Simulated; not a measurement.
# LaB12 at 6 levels of theory: results, times and hardware

LaB12 has 13 atoms, and is taken here as neutral and with spin multiplicity 2. A run at the MP2/def2-SVP level (200 basis functions) needed 9.0 s, on 4 threads of an Arm Neoverse V2, building on an earlier run.

Neighbour distances: La–B 2.48 to 3.41 Å, B–B 1.56 to 1.91 Å. Single points, run with an electronic-structure code. Settings: unrestricted; no search from other starts; core potential; started from an earlier run. Each one ran with 4 threads of an Arm Neoverse V2.

| Method | Basis | Energy (hartree) | Correlation energy (hartree) | Dipole (D) | Wall time | Notes |
| --- | --- | --- | --- | --- | --- | --- |
| PBE-D4 | def2-TZVP (412 functions) | −329.25052 | – | – | 19 s |  |
| r²SCAN-D4 | def2-TZVP (412 functions) | −329.49811 | – | 9.82 | 48 s | also forces |
| BHLYP-D4 | def2-TZVP (412 functions) | −329.37322 | – | – | 65 s |  |
| PBE0-D4 | def2-TZVP (412 functions) | −329.26113 | – | – | 46 s |  |
| r²SCAN0-D4 | def2-TZVP (412 functions) | −329.43487 | – | – | 87 s |  |
| MP2 | def2-SVP (200 functions) | −328.00052 | −1.25364 | – | 9.0 s | 12 frozen orbitals |

No ratio to PBE-D4/def2-TZVP is drawn for the higher levels, because of different settings or a start from an earlier run. ⟨S²⟩ of the unrestricted determinant reaches 0.95, against 0.75 for a pure spin state.

The MP2/def2-SVP run was launched with `dft run in.yaml --threads 4 --pin off --events-out ev --progress --plain --max-ram 6963MiB`.

Times are wall-clock times, each measured once on a shared host, where other jobs can slow it. The program was a development build of December 2026, and later builds may differ in speed. Results belong to these settings; their convergence is not shown here.
